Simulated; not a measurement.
# What LDA and B3LYP cost for SnH4OBrCl

SnH4OBrCl has 8 atoms, and is taken here as neutral and with spin multiplicity 1. A geometry optimisation at the B3LYP-D4/def2-SVP level (110 basis functions) took 48 s, on 4 threads of an Arm Neoverse V2. Every run below took under a minute.

Neighbour distances at the start include: Sn–Cl 2.36 Å, Sn–O 1.98 Å, Sn–H 1.72 to 1.73 Å, Br–H 1.50 Å. No bond of normal length joins SnH3OCl and HBr, which come within 1.86 Å. Geometry optimisation, computed with an electronic-structure code. Settings: def2-SVP (110 functions); core potential. B3LYP-D4 took 48 s on 4 threads of an Arm Neoverse V2. Result: energy −3325.93531 hartree, dipole 3.98 D.

Neighbour distances at the start include: Sn–Cl 2.40 Å, Sn–O 1.97 Å, Sn–H 1.70 to 1.72 Å, Br–H 1.51 Å. No bond of normal length joins SnH3OCl and HBr, which come within 2.56 Å. Geometry optimisation, computed with an electronic-structure code. Settings: def2-SVP (110 functions); core potential. LDA took 8.4 s on 2 threads of an AMD EPYC 9R45 (Zen 5). Result: energy −3319.83577 hartree, dipole 3.67 D.

The B3LYP-D4 run was launched with `dft run input.yaml --threads 4 --pin off --max-ram 5120MiB --backend cpu --events-out ev --progress --plain --runs-dir out`.

Each time is the wall time of a single run on a shared host, where other jobs can slow it. The times of the program are those of a development build of December 2026. Unless noted, its times include a search for a lower state from other starts. Results belong to these settings; their convergence is not shown here.
